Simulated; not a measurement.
# The cost of calculations on CH4F3NSi

CH4F3NSi has 10 atoms, and is taken here with a charge of +1 and with spin multiplicity 2. A run at the B3LYP/6-31G* level (102 basis functions) finished in 21 s, on 1 thread of an Arm Neoverse V1.

Neighbour distances include: Si–F 1.58 Å, Si–N 1.67 Å, C–N 1.45 Å, N–H 1.01 Å. Single points, run with an electronic-structure code. Settings: unrestricted. Hardware for each run: 1 thread of an Arm Neoverse V1.
- HF (3-21G, 66 functions): 2.6 s; energy −678.12850 hartree
- B3LYP (6-31G*, 102 functions): 21 s; energy −684.13180 hartree

No cost ratio is given, since the runs differ in settings.

The B3LYP/6-31G* run was launched with `dft run molecule.yaml --threads 1 --pin off --max-ram 2610MiB --events-out events.jsonl --progress --plain --runs-dir runs`.

Each time is the wall time of a single run on a shared host, where other jobs can slow it. The program was a development build of December 2026, and later builds may differ in speed. Unless noted, its times include a search for a lower state from other starts. The results hold for the settings shown, and need not be converged.
